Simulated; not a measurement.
Timings for C7H8O: r²SCAN and B3LYP

C7H8O (SMILES Cc1ccc(O)cc1) has 16 atoms, and is taken here as neutral and with spin multiplicity 3, which need not be its ground state. A run at the B3LYP-D4/def2-TZVP level (296 basis functions) finished in 49 s, on 4 threads of an Arm Neoverse V1.

Neighbour distances: C–O 1.37 Å, C–C 1.38 to 1.51 Å, O–H 0.96 Å, C–H 1.08 to 1.09 Å. Single point with forces, run with an electronic-structure code. Settings: def2-TZVP (296 functions); unrestricted. B3LYP-D4 took 49 s on 4 threads of an Arm Neoverse V1. Result: energy −346.80125 hartree, dipole 1.63 D.

Another geometry was used too. Neighbour distances: C–O 1.36 Å, C–C 1.38 to 1.50 Å, O–H 0.96 Å, C–H 1.08 to 1.09 Å. Single point, computed with an electronic-structure code. Settings: def2-SVP (152 functions); unrestricted; no search from other starts. r²SCAN-D4 took 5.4 s on 4 threads of an Arm Neoverse V1. Result: energy −346.19144 hartree.

The B3LYP-D4/def2-TZVP run was launched with:
    dft run input.yaml --threads 4 --pin off --max-ram 11264MiB --backend cpu --events-out ev --progress --plain --runs-dir out

Each time is the wall time of a single run on a shared host, where other jobs can slow it. The program was a development build of December 2026, and later builds may differ in speed. Unless noted, its times include a search for a lower state from other starts. Results belong to these settings; their convergence is not shown here.
